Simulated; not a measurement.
# The cost of calculations on CH8SeSi

CH8SeSi has 11 atoms, and is taken here as neutral and with spin multiplicity 1. A run at the CCSD(T)/def2-TZVPP level (233 basis functions) needed 2.0 min, on 4 threads of an Arm Neoverse V1.

Neighbour distances include: Si–Se 2.73 Å, Si–C 2.15 Å, Se–H 1.47 Å, Si–H 1.48 to 1.51 Å. The geometry comes from a search for a transition state. Single points, run with an electronic-structure code. Hardware for each run: 4 threads of an Arm Neoverse V1.

| Method | Basis | Energy (hartree) | Correlation energy (hartree) | HOMO–LUMO gap (eV) | Wall time | Notes |
| --- | --- | --- | --- | --- | --- | --- |
| LDA | def2-TZVPP (233 functions) | −2728.88464 | – | – | 1.1 s |  |
| PBE-D4 | def2-TZVPP (233 functions) | −2733.32934 | – | – | 2.0 s |  |
| B97M-V | def2-TZVPP (233 functions) | −2733.38471 | – | – | 9.0 s |  |
| r²SCAN-D4 | def2-TZVPP (233 functions) | −2733.83650 | – | – | 4.1 s |  |
| HF | STO-3G (40 functions) | −2701.00585 | – | – | 0.15 s |  |
| B3LYP-D4 | def2-TZVPP (233 functions) | −2733.97788 | – | – | 2.6 s |  |
| PBE0-D4 | def2-TZVPP (233 functions) | −2733.44398 | – | 5.43 | 2.7 s |  |
| ωB97M-V | def2-TZVPP (233 functions) | −2733.68945 | – | – | 8.0 s |  |
| PBE-QIDH | def2-TZVPP (233 functions) | −2733.02807 | – | – | 5.5 s | 15 frozen orbitals |
| MP2 | def2-QZVPP (456 functions) | −2732.23476 | −0.96398 | – | 22 s | 15 frozen orbitals |
| RPA@PBE | def2-TZVPP (233 functions) | −2732.25117 | −1.08979 | – | 4.8 s | 15 frozen orbitals |
| CCSD(T) | def2-TZVPP (233 functions) | −2731.91872 | −0.70692 | – | 2.0 min | 15 frozen orbitals |

With matching settings and hardware, PBE-QIDH/def2-TZVPP took about 2.8 times as long as PBE-D4/def2-TZVPP, RPA@PBE/def2-TZVPP about 2.4 times and CCSD(T)/def2-TZVPP about 61 times. No ratio to PBE-D4/def2-TZVPP is drawn for MP2/def2-QZVPP, since the runs differ in settings.

The CCSD(T)/def2-TZVPP run was launched with `dft run in.yaml --threads 4 --pin off --events-out ev --progress --plain --max-ram 9574MiB`.

Times are wall-clock times, each measured once on a shared host, where other jobs can slow it. The program was a development build of December 2026, and later builds may differ in speed. Unless noted, its times include a search for a lower state from other starts. Results belong to these settings; their convergence is not shown here.
